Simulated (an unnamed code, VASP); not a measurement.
RuSb: PBE and r²SCAN

The system is a crystal of composition RuSb. A relaxation of cell and atoms at the r²SCAN level (2 atoms, 6×6×6 k mesh) finished in 5.7 s in the unnamed code, on 2 threads of an Arm Neoverse V2.

Starting cell: 2 atoms, space group Pm-3m, edges of 2.939 Å, angles of 90°, 12.70 Å³ per atom. Relaxation of cell and atoms, computed with the unnamed code. Settings: plane waves to 500 eV with PAW; a 6×6×6 k mesh; no spin polarisation. r²SCAN took 5.7 s on 2 threads of an Arm Neoverse V2. Result: relaxed volume 17.19 Å³/atom, no gap.

Starting cell: 2 atoms, space group Pm-3m, edges of 3.139 Å, angles of 90°, 15.47 Å³ per atom. Relaxation of cell and atoms, run with VASP 6.6.1. Settings: plane waves to 500 eV with PAW (Ru_pv, Sb); a 12×12×12 k mesh; no spin polarisation; PBE. Result: relaxed volume 17.55 Å³/atom, no gap.

The r²SCAN run was launched with:
    dft run input.yaml --threads 2 --pin off --max-ram 5120MiB --backend cpu --events-out ev --progress --plain --runs-dir out

Each time is the wall time of a single run on a shared host, where other jobs can slow it. The unnamed code was a development build of December 2026, and later builds may differ in speed. Results belong to these settings; their convergence is not shown here.
